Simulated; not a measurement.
# What PBE and CCSD(T) cost for C8H4Ge

C8H4Ge has 13 atoms, and is taken here with a charge of +1 and with spin multiplicity 2. A run at the CCSD(T)/def2-TZVPP level (352 basis functions) finished in 3.5 min, on one NVIDIA H100 GPU and 2 threads of an AMD EPYC 7R13 (Zen 3).

Neighbour distances: Ge–C 1.89 Å, C–C 1.20 Å, C–H 1.07 Å. Single points, run with an electronic-structure code. Settings: unrestricted. Each one ran with one NVIDIA H100 GPU and 2 threads of an AMD EPYC 7R13 (Zen 3).

| Method | Basis | Energy (hartree) | Correlation energy (hartree) | Wall time | Notes |
| --- | --- | --- | --- | --- | --- |
| PBE-D4 | def2-TZVPP (352 functions) | −2383.05513 | – | 38 s |  |
| r²SCAN-D4 | def2-TZVPP (352 functions) | −2383.56320 | – | 50 s |  |
| B3LYP-D4 | def2-TZVPP (352 functions) | −2383.82345 | – | 29 s |  |
| PBE0-D4 | def2-TZVPP (352 functions) | −2383.10274 | – | 44 s |  |
| ωB97M-V | def2-TZVPP (352 functions) | −2383.50790 | – | 2.9 min |  |
| B2PLYP | def2-TZVPP (352 functions) | −2383.11644 | – | 1.9 min | 17 frozen orbitals |
| MP2 | def2-QZVPP (665 functions) | −2381.93118 | −1.69570 | 2.0 min | 17 frozen orbitals |
| CCSD(T) | def2-TZVPP (352 functions) | −2381.65435 | −1.47191 | 3.5 min | 17 frozen orbitals |

No ratio to PBE-D4/def2-TZVPP is drawn for the higher levels, because of different settings or searches for a lower state.

The CCSD(T)/def2-TZVPP run was launched with `dft run in.yaml --threads 2 --pin off --events-out ev --progress --plain --max-ram 22528MiB --backend cuda --devices 0, --max-vram 18GiB`.

Each time is the wall time of a single run on a shared host, where other jobs can slow it. Other jobs may have used the GPU too. The times of the program are those of a development build of December 2026. Unless noted, its times include a search for a lower state from other starts. Results belong to these settings; their convergence is not shown here.
